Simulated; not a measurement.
# CH4B2F at 6 levels of theory: results, times and hardware

CH4B2F has 8 atoms, and is taken here with a charge of +1 and with spin multiplicity 1. A run at the CCSD(T)/def2-TZVPP level (180 basis functions) took 44 s, on 2 threads of an Arm Neoverse V1.

Neighbour distances: B–F 1.23 Å, B–C 1.47 to 1.62 Å, C–H 1.10 to 1.11 Å, B–H 1.18 to 1.19 Å. Single points, computed with an electronic-structure code. Settings: def2-TZVPP (180 functions). Each one ran with 2 threads of an Arm Neoverse V1.

| Method | Energy (hartree) | Correlation energy (hartree) | HOMO–LUMO gap (eV) | Wall time | Notes |
| --- | --- | --- | --- | --- | --- |
| PBE-D4 | −189.60210 | – | – | 1.8 s |  |
| r²SCAN-D4 | −189.73855 | – | – | 3.9 s |  |
| B3LYP-D4 | −189.86017 | – | – | 2.6 s |  |
| PBE0-D4 | −189.62267 | – | 7.71 | 2.4 s |  |
| ωB97M-V | −189.76897 | – | – | 7.0 s |  |
| CCSD(T) | −189.46278 | −0.63257 | – | 44 s | 4 frozen orbitals |

At the same numerical settings on the same kind of machine, r²SCAN-D4 took about 2.1 times as long as PBE-D4, ωB97M-V about 3.9 times and CCSD(T) about 24 times.

The CCSD(T) run was launched with `dft run in.yaml --threads 2 --pin off --events-out ev --progress --plain --max-ram 4352MiB`.

Each time is the wall time of a single run on a shared host, where other jobs can slow it. The program was a development build of December 2026, and later builds may differ in speed. Unless noted, its times include a search for a lower state from other starts. Results belong to these settings; their convergence is not shown here.
